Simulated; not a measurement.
The cost of calculations on ZnInSi2H5

ZnInSi2H5 has 9 atoms, and is taken here as neutral and with spin multiplicity 1. A run at the r²SCAN-D4/def2-SVP level (118 basis functions) finished in 1.7 s, on 2 threads of an Intel Xeon 6975P-C (Granite Rapids). Every run below took under ten seconds.

Neighbour distances: In–Si 2.94 Å, Zn–Si 2.37 Å, Si–Si 2.35 Å, Si–H 1.48 to 1.51 Å. No bond of normal length joins ZnInSi2H3, H and H, which come within 2.30 Å. Single points, run with an electronic-structure code. Each one ran with 2 threads of an Intel Xeon 6975P-C (Granite Rapids).

Method     Basis                     Energy (hartree)  HOMO–LUMO gap (eV)  Wall time  Notes
r²SCAN-D4  def2-SVP (118 functions)  −2550.93801       0.85                1.7 s      no search from other starts; core potential
HF         STO-3G (68 functions)     −8014.04356       –                   4.2 s

No ratio is drawn from the two times, since the runs differ in settings.

The r²SCAN-D4/def2-SVP run was launched with:
    dft run input.yaml --threads 2 --pin off --max-ram 4350MiB --events-out events.jsonl --progress --plain --runs-dir runs

Times are wall-clock times, each measured once on a host shared with other jobs, which makes it rough. The times of the program are those of a development build of December 2026. Unless noted, its times include a search for a lower state from other starts. Results belong to these settings; their convergence is not shown here.
